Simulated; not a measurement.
# Timings for C8H5NO2Os: PBE, B3LYP and more

C8H5NO2Os has 17 atoms, and is taken here with a charge of −1 and with spin multiplicity 2. A run at the B3LYP-D4/def2-TZVP level (411 basis functions) finished in 3.8 s, on one NVIDIA H100 GPU and 2 threads of an AMD EPYC 7R13 (Zen 3), building on an earlier run.

Neighbour distances include: Os–C 1.89 to 2.32 Å, C–O 1.16 Å, C–N 1.18 Å, C–C 1.43 to 1.45 Å. Single points, run with an electronic-structure code. Settings: def2-TZVP (411 functions); unrestricted; no search from other starts; density fitting; core potential. Each run used one NVIDIA H100 GPU and 2 threads of an AMD EPYC 7R13 (Zen 3).
- PBE-D4 (started from an earlier run): 6.0 s; energy −603.54590 hartree
- revPBE-D4 (started from an earlier run): 4.0 s; energy −604.07795 hartree
- r²SCAN-D4 (started from an earlier run): 6.0 s; energy −603.84512 hartree
- B3LYP-D4 (started from an earlier run): 3.8 s; energy −604.10971 hartree
- HSE06-D4 (started from an earlier run): 4.8 s; energy −603.44819 hartree
- PBE0-D4: 7.5 s; energy −603.47460 hartree

No ratio to PBE-D4 is drawn for the higher levels, because of different settings or a start from an earlier run. The highest filled level lies above zero in at least one run, where the extra charge is then held only by the finite basis.

The B3LYP-D4 run was launched with `dft run in.yaml --threads 2 --pin off --events-out ev --progress --plain --max-ram 22528MiB --backend cuda --devices 0, --max-vram 18GiB`.

Each time is the wall time of a single run on a shared host, where other jobs can slow it. Other jobs may have used the GPU too. The program was a development build of December 2026, and later builds may differ in speed. The results hold for the settings shown, and need not be converged.
